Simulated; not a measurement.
# CH5AlOSi at 11 levels of theory: results, times and hardware

CH5AlOSi (SMILES C[SiH]1[O][AlH]1) has 9 atoms, and is taken here as neutral and with spin multiplicity 1. A run at the CCSD(T)/def2-TZVPP level (216 basis functions) needed 74 s, on 2 threads of an Arm Neoverse V1. Every run below took under five minutes.

Neighbour distances include: Al–Si 2.28 Å, Si–O 1.68 Å, Al–O 1.74 Å, Si–C 1.86 Å. Single points, run with an electronic-structure code. Each run used 2 threads of an Arm Neoverse V1.

| Method | Basis | Energy (hartree) | Correlation energy (hartree) | HOMO–LUMO gap (eV) | Dipole (D) | Wall time | Notes |
| --- | --- | --- | --- | --- | --- | --- | --- |
| LDA | def2-TZVPP (216 functions) | −645.22697 | – | 2.84 | – | 1.7 s |  |
| BLYP-D4 | def2-TZVPP (216 functions) | −648.34550 | – | 2.94 | – | 2.8 s |  |
| B97M-V | def2-TZVPP (216 functions) | −648.21636 | – | 3.26 | – | 13 s |  |
| r²SCAN-D4 | def2-TZVPP (216 functions) | −648.25318 | – | 3.35 | 1.31 | 6.5 s | also forces |
| HSE06-D4 | def2-TZVPP (216 functions) | −647.98305 | – | 3.93 | – | 4.1 s |  |
| PBE0-D4 | def2-TZVPP (216 functions) | −648.00194 | – | 4.69 | – | 3.4 s |  |
| r²SCANh-D4 | def2-TZVPP (216 functions) | −648.24254 | – | 3.99 | – | 7.0 s |  |
| B2PLYP | def2-TZVPP (216 functions) | −648.04159 | – | – | – | 7.0 s | 12 frozen orbitals |
| MP2 | def2-QZVPP (404 functions) | −647.26947 | −0.65256 | – | – | 25 s | 12 frozen orbitals |
| RPA@PBE | def2-TZVPP (216 functions) | −647.57196 | −1.03159 | – | – | 8.5 s | 12 frozen orbitals |
| CCSD(T) | def2-TZVPP (216 functions) | −647.26356 | −0.66870 | – | – | 74 s | 12 frozen orbitals |

On like hardware and at like settings, B2PLYP/def2-TZVPP took about 4.1 times as long as LDA/def2-TZVPP, RPA@PBE/def2-TZVPP about 5.0 times and CCSD(T)/def2-TZVPP about 43 times. No ratio to LDA/def2-TZVPP is drawn for r²SCAN-D4/def2-TZVPP or MP2/def2-QZVPP, since the runs differ in settings.

The CCSD(T)/def2-TZVPP run was launched with `dft run in.yaml --threads 2 --pin off --events-out ev --progress --plain --max-ram 4352MiB`.

Times are wall-clock times, each measured once on a host shared with other jobs, which makes it rough. The times of the program are those of a development build of December 2026. Unless noted, its times include a search for a lower state from other starts. The results hold for the settings shown, and need not be converged.
